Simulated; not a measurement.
# What r²SCAN and CCSD(T) cost for C2H2S2

C2H2S2 (SMILES c1css1) has 6 atoms, and is taken here as neutral and with spin multiplicity 1. A run at the CCSD(T)/def2-TZVP level (148 basis functions) needed 12 s, on 1 thread of an AMD EPYC 9R45 (Zen 5). Every run below took under a minute.

Neighbour distances: S–S 2.15 Å, C–S 1.77 Å, C–C 1.35 Å, C–H 1.09 Å. Single points, computed with an electronic-structure code. Each run used 1 thread of an AMD EPYC 9R45 (Zen 5).
- PBE0 (def2-TZVPD, 184 functions; also forces): 3.6 s; energy −873.44100 hartree, HOMO–LUMO gap 4.62 eV, dipole 1.38 D
- CCSD(T) (def2-TZVP, 148 functions; 12 frozen orbitals): 12 s; energy −872.68084 hartree, correlation energy −0.72268 hartree

No ratio is drawn from the two times, since the runs differ in settings.

Another geometry was used too. Neighbour distances: S–S 2.09 Å, C–S 1.76 Å, C–C 1.34 Å, C–H 1.07 Å. Single point, run with an electronic-structure code. Settings: def2-SVP (74 functions); no search from other starts. r²SCAN-D4 took 0.74 s on 1 thread of an AMD EPYC 9R45 (Zen 5). Result: energy −873.34184 hartree.

The CCSD(T)/def2-TZVP run was launched with `dft run input.yaml --threads 1 --pin off --max-ram 2610MiB --events-out events.jsonl --progress --plain --runs-dir runs`.

Times are wall-clock times, each measured once on a shared host, where other jobs can slow it. The program was a development build of December 2026, and later builds may differ in speed. Unless noted, its times include a search for a lower state from other starts. The results hold for the settings shown, and need not be converged.
